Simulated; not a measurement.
# How long does CCSD(T) take for C5H3BrOS?

C5H3BrOS (SMILES O=Cc1csc(Br)c1) has 11 atoms, and is taken here as neutral and with spin multiplicity 1. A run at the CCSD(T)/def2-SVP level (149 basis functions) took 3.4 min, on 2 threads of an AMD EPYC (Zen 3). Every run below took under five minutes.

Neighbour distances include: C–Br 1.88 Å, C–S 1.72 to 1.75 Å, C–O 1.21 Å, C–C 1.37 to 1.48 Å. Single points, run with an electronic-structure code. Hardware for each run: 2 threads of an AMD EPYC (Zen 3).
- MP2 (def2-TZVPP, 318 functions; 20 frozen orbitals): 49 s; energy −3237.43415 hartree, correlation energy −1.45848 hartree
- CCSD(T) (def2-SVP, 149 functions; 20 frozen orbitals): 3.4 min; energy −3236.48149 hartree, correlation energy −1.26710 hartree

No cost ratio is given, since the runs differ in settings.

Another geometry was used too. Neighbour distances include: C–Br 1.88 Å, C–S 1.71 to 1.74 Å, C–O 1.20 Å, C–C 1.35 to 1.46 Å. Single point, run with an electronic-structure code. Settings: def2-SVP (149 functions); no search from other starts. r²SCAN-D4 took 6.0 s on 2 threads of an AMD EPYC (Zen 3). Result: energy −3239.07313 hartree, HOMO–LUMO gap 3.68 eV.

The CCSD(T)/def2-SVP run was launched with `dft run input.yaml --threads 2 --pin off --max-ram 5220MiB --events-out events.jsonl --progress --plain --runs-dir runs`.

Times are wall-clock times, each measured once on a host shared with other jobs, which makes it rough. The times of the program are those of a development build of December 2026. Unless noted, its times include a search for a lower state from other starts. The results hold for the settings shown, and need not be converged.
